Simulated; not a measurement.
# Timings for C12H22: PBE, MP2 and more

C12H22 (SMILES C#CCCCCCCCCCC) has 34 atoms, and is taken here as neutral and with spin multiplicity 1. A run at the MP2/def2-SVP level (278 basis functions) took 7.0 s, on 4 threads of an Intel Xeon Platinum 8488C (Sapphire Rapids), building on an earlier run. Every run below took under a minute.

Neighbour distances: C–C 1.22 to 1.54 Å, C–H 1.07 to 1.11 Å. Single points, run with an electronic-structure code. Settings: no search from other starts. Each one ran with 4 threads of an Intel Xeon Platinum 8488C (Sapphire Rapids).
- PBE-D4 (def2-SVP, 278 functions; started from an earlier run): 3.0 s; energy −469.48545 hartree, HOMO–LUMO gap 6.56 eV
- r²SCAN-D4 (def2-TZVP, 504 functions; started from an earlier run): 10 s; energy −470.33826 hartree, HOMO–LUMO gap 6.96 eV
- HF (STO-3G, 82 functions): 0.60 s; energy −461.65206 hartree, HOMO–LUMO gap 19.16 eV
- PBE0-D4 (def2-SVP, 278 functions; started from an earlier run): 6.0 s; energy −469.57722 hartree, HOMO–LUMO gap 8.82 eV
- MP2 (def2-SVP, 278 functions; 12 frozen orbitals; started from an earlier run): 7.0 s; energy −468.52799 hartree, correlation energy −1.69097 hartree

No ratio to PBE-D4/def2-SVP is drawn for r²SCAN-D4/def2-TZVP, PBE0-D4/def2-SVP or MP2/def2-SVP, because of different settings or a start from an earlier run.

The MP2/def2-SVP run was launched with `dft run in.yaml --threads 4 --pin off --events-out ev --progress --plain --max-ram 6963MiB`.

Times are wall-clock times, each measured once on a shared host, where other jobs can slow it. The program was a development build of December 2026, and later builds may differ in speed. Results belong to these settings; their convergence is not shown here.
